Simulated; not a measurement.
# C2H7ClSi at 2 levels of theory: results, times and hardware

C2H7ClSi (SMILES [SiH3]CCCl) has 11 atoms, and is taken here as neutral and with spin multiplicity 3, which need not be its ground state. A run at the CCSD(T)/6-31++G** level (122 basis functions) needed 4.0 min, on 4 threads of an Intel Xeon Platinum 8259CL (Cascade Lake). Every run below took under five minutes.

Neighbour distances include: C–Cl 1.80 Å, Si–C 1.91 Å, C–C 1.51 Å, Si–H 1.46 Å. Single point, computed with an electronic-structure code. Settings: def2-SVP (99 functions); unrestricted; no search from other starts. r²SCAN-D4 took 24 s on 2 threads of an AMD EPYC (Zen 3). Result: energy −829.46086 hartree.

Another geometry was used too. Neighbour distances include: C–Cl 1.75 Å, Si–C 1.75 Å, C–C 1.33 Å, Si–H 1.49 to 1.59 Å. The geometry need not be a minimum. Single point, computed with an electronic-structure code. Settings: 6-31++G** (122 functions); unrestricted. CCSD(T) (12 frozen orbitals) took 4.0 min on 4 threads of an Intel Xeon Platinum 8259CL (Cascade Lake). Result: energy −828.49367 hartree, correlation energy −0.60486 hartree.

The CCSD(T)/6-31++G** run was launched with `dft run in.yaml --threads 4 --pin off --events-out ev --progress --plain --max-ram 10444MiB`.

Times are wall-clock times, each measured once on a host shared with other jobs, which makes it rough. The program was a development build of December 2026, and later builds may differ in speed. Unless noted, its times include a search for a lower state from other starts. The results hold for the settings shown, and need not be converged.
